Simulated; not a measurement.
# C5H10Ge: results and run times by method

C5H10Ge (SMILES C=C(C)C=[CH][GeH3]) has 16 atoms, and is taken here as neutral and with spin multiplicity 3, which need not be its ground state. A run at the PBE0/def2-SVPD level (218 basis functions) took 59 s, on 2 threads of an Intel Xeon at 2.5 GHz (Skylake/Cascade Lake). Every run below took under a minute.

Neighbour distances: Ge–C 1.94 Å, C–C 1.35 to 1.51 Å, Ge–H 1.54 to 1.55 Å, C–H 1.09 to 1.10 Å. Single point, run with an electronic-structure code. Settings: def2-SVPD (218 functions); unrestricted. PBE0 took 59 s on 2 threads of an Intel Xeon at 2.5 GHz (Skylake/Cascade Lake). Result: energy −2272.49242 hartree.

Another geometry was used too. Neighbour distances: Ge–C 1.94 Å, C–C 1.33 to 1.50 Å, Ge–H 1.49 to 1.50 Å, C–H 1.08 to 1.09 Å. Single point, run with an electronic-structure code. Settings: def2-SVP (152 functions); unrestricted; no search from other starts. r²SCAN-D4 took 11 s on 2 threads of an Intel Xeon at 2.5 GHz (Skylake/Cascade Lake). Result: energy −2272.85798 hartree.

The PBE0/def2-SVPD run was launched with `dft run input.yaml --threads 2 --pin off --max-ram 5220MiB --events-out events.jsonl --progress --plain --runs-dir runs`.

Each time is the wall time of a single run on a shared host, where other jobs can slow it. The program was a development build of December 2026, and later builds may differ in speed. Unless noted, its times include a search for a lower state from other starts. Results belong to these settings; their convergence is not shown here.
